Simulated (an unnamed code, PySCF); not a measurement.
# The cost of calculations on C3H2ClF

C3H2ClF (SMILES FC1C=C1Cl) has 7 atoms, and is taken here as neutral and with spin multiplicity 1. A run at the CCSD(T)/def2-SVP level (84 basis functions) needed 3.6 s in the unnamed code, on 2 threads of an Intel Xeon at 2.7 GHz.

Neighbour distances: C–Cl 1.67 Å, C–F 1.38 Å, C–C 1.31 to 1.49 Å, C–H 1.06 to 1.08 Å. NMR calculations, computed with PySCF 2.14.0 (with in-house routines). Settings: density fitting.

| Method | Basis | Mean C shielding (ppm) | Mean H shielding (ppm) | HOMO–LUMO gap (eV) | Notes |
| --- | --- | --- | --- | --- | --- |
| PBE | pcSseg-1 (102 functions) | 68.7 | 25.21 | 5.45 | continuum solvent, methanol; also field gradients |
| B97-2 | 6-311+G(2d,p) (155 functions) | 79.4 | 25.93 | 7.24 | also field gradients |
| PBE0 | def2-TZVP (173 functions) | 76.8 | 25.47 | 7.63 | continuum solvent, tetrahydrofuran |

No ratio to PBE/pcSseg-1 is drawn for B97-2/6-311+G(2d,p) or PBE0/def2-TZVP, since the runs differ in hardware or settings.

Another geometry was used too. Neighbour distances: C–Cl 1.69 Å, C–F 1.38 Å, C–C 1.31 to 1.49 Å, C–H 1.09 to 1.10 Å. Single points, run with the unnamed code. Each one ran with 2 threads of an Intel Xeon at 2.7 GHz.

| Method | Basis | Energy (hartree) | Correlation energy (hartree) | Wall time | Notes |
| --- | --- | --- | --- | --- | --- |
| MP2 | def2-TZVPP (194 functions) | −674.60552 | −0.90627 | 3.3 s | 9 frozen orbitals |
| CCSD(T) | def2-SVP (84 functions) | −674.04648 | −0.76204 | 3.6 s | 9 frozen orbitals |

No cost ratio is given, since the runs differ in settings.

Neighbour distances at the start: C–Cl 1.70 Å, C–F 1.38 Å, C–C 1.32 to 1.50 Å, C–H 1.10 to 1.11 Å. Geometry optimisations, run with the unnamed code. Settings: def2-SVP (84 functions). Each one ran with 1 thread of an Arm Neoverse V2.

| Method | Energy (hartree) | Dipole (D) | Wall time |
| --- | --- | --- | --- |
| PBE-D4 | −674.73995 | 1.69 | 11 s |
| r²SCAN-D4 | −675.01790 | 1.81 | 29 s |

No cost ratio is given, because of possibly different numbers of steps.

The CCSD(T)/def2-SVP run was launched with `dft run input.yaml --threads 2 --pin off --max-ram 4350MiB --events-out events.jsonl --progress --plain --runs-dir runs`.

Each time is the wall time of a single run on a host shared with other jobs, which makes it rough. The times of the unnamed code are those of a development build of December 2026. Unless noted, its times include a search for a lower state from other starts. Results belong to these settings; their convergence is not shown here.
